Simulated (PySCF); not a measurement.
# C3H16Si4: results and run times by method

C3H16Si4 (SMILES CC[SiH2][SiH]([SiH3])[SiH2]C) has 23 atoms, and is taken here as neutral and with spin multiplicity 1. An NMR calculation at the PBE0/pcSseg-1 level (227 basis functions) finished in 92 s in PySCF, on 1 thread of an Arm Neoverse N1.

Neighbour distances include: Si–Si 2.34 to 2.35 Å, Si–C 1.89 Å, C–C 1.53 Å, Si–H 1.50 Å. NMR calculations, run with PySCF 2.14.0 (with in-house routines). Settings: pcSseg-1 (227 functions); density fitting. Hardware for each run: 1 thread of an Arm Neoverse N1.
- KT3: 1.7 min; mean C shielding 176.4 ppm, mean H shielding 29.12 ppm, HOMO–LUMO gap 5.71 eV
- PBE0 (continuum solvent, water): 92 s; mean C shielding 181.2 ppm, mean H shielding 29.03 ppm, HOMO–LUMO gap 7.47 eV

No ratio is drawn from the two times, since the runs differ in settings.

Times are wall-clock times, each measured once on a shared host, where other jobs can slow it. The results hold for the settings shown, and need not be converged.
